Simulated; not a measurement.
# C2H3OSi at 6 levels of theory: results, times and hardware

C2H3OSi has 7 atoms, and is taken here with a charge of +1 and with spin multiplicity 1. A run at the CCSD(T)/def2-TZVPP level (177 basis functions) finished in 32 s, on 2 threads of an Arm Neoverse V1. Every run below took under a minute.

Neighbour distances include: Si–C 1.71 Å, C–O 1.25 Å, C–C 1.22 Å, Si–H 1.47 Å. Single points, run with an electronic-structure code. Settings: def2-TZVPP (177 functions). Each one ran with 2 threads of an Arm Neoverse V1.
- PBE-D4: 1.6 s; energy −442.10429 hartree
- r²SCAN-D4: 3.6 s; energy −442.31526 hartree
- B3LYP-D4: 2.4 s; energy −442.45576 hartree
- PBE0-D4: 2.3 s; energy −442.12809 hartree, HOMO–LUMO gap 5.20 eV
- ωB97M-V: 7.5 s; energy −442.35103 hartree
- CCSD(T) (8 frozen orbitals): 32 s; energy −441.67405 hartree, correlation energy −0.67410 hartree

With matching settings and hardware, r²SCAN-D4 took about 2.3 times as long as PBE-D4, ωB97M-V about 4.8 times and CCSD(T) about 20 times.

The CCSD(T) run was launched with `dft run in.yaml --threads 2 --pin off --events-out ev --progress --plain --max-ram 4352MiB`.

Each time is the wall time of a single run on a shared host, where other jobs can slow it. The times of the program are those of a development build of December 2026. Unless noted, its times include a search for a lower state from other starts. Results belong to these settings; their convergence is not shown here.
